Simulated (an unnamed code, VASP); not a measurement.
# Timings for WS2: PBE, PBE0 and more

The system is a periodic cell of composition WS2. A run at the PBE0 level (54 atoms, 1×1×1 k mesh) finished in 11 min in VASP, on one NVIDIA H100 GPU and 4 MPI ranks on an AMD EPYC 7R13 (Zen 3).

Cell: 54 atoms, space group P6_3/mmc, edges of 9.381, 9.381 and 12.165 Å, angles of 90°, 90° and 120°, 17.17 Å³ per atom. Single points with forces and stress, run with VASP 6.6.1. Settings: no spin polarisation.
- PBE (plane waves to 500 eV with PAW (S, W_sv); 1×1×1 shifted mesh; symmetry off): 9.6 min with 1 MPI rank on an Intel Xeon; gap 1.94 eV, pressure 8.6 GPa, largest force 0.596 eV/Å
- PBEsol (plane waves to 500 eV with PAW (S, W_sv); 1×1×1 shifted mesh; symmetry off): 9.2 min with 1 MPI rank on an Intel Xeon; gap 1.90 eV, pressure 3.2 GPa, largest force 0.360 eV/Å
- PBE0 (plane waves to 400 eV with PAW (S, W_sv); 1×1×1 mesh; PRECFOCK = Fast): 11 min on one NVIDIA H100 GPU and 4 MPI ranks on an AMD EPYC 7R13 (Zen 3); gap 2.79 eV, pressure 3.4 GPa, largest force 0.321 eV/Å

No ratio to PBE is drawn for PBE0, since the runs differ in hardware and settings. The time of PBE0 includes a first step with PBE, which took 2.2 min. A busy host probably lengthened the run of PBE0.

The cell is the same as above. Single points with forces, run with the unnamed code. Settings: no spin polarisation.
- PBE (plane waves to 420 eV with PAW (an earlier set); 2×2×2 shifted mesh): gap 1.53 eV, largest force 0.473 eV/Å
- r²SCAN (plane waves to 500 eV with PAW (an earlier set); 1×1×1 shifted mesh; also stress): gap 2.07 eV, pressure 6.7 GPa, largest force 0.327 eV/Å

No ratio to PBE is drawn for r²SCAN (CPU) or r²SCAN (GPU), since the runs differ in hardware or settings.

Each step of the PBE0 run was launched with `mpirun -np 4 vasp_gam > vasp.out`.

Times are wall-clock times, each measured once on a host shared with other jobs, which makes it rough. Other jobs may have used the GPU too. Gaps are read on the k mesh, which can miss the band edges. The 1×1×1 mesh is coarse, and a denser one would cost more. Results belong to these settings; their convergence is not shown here.
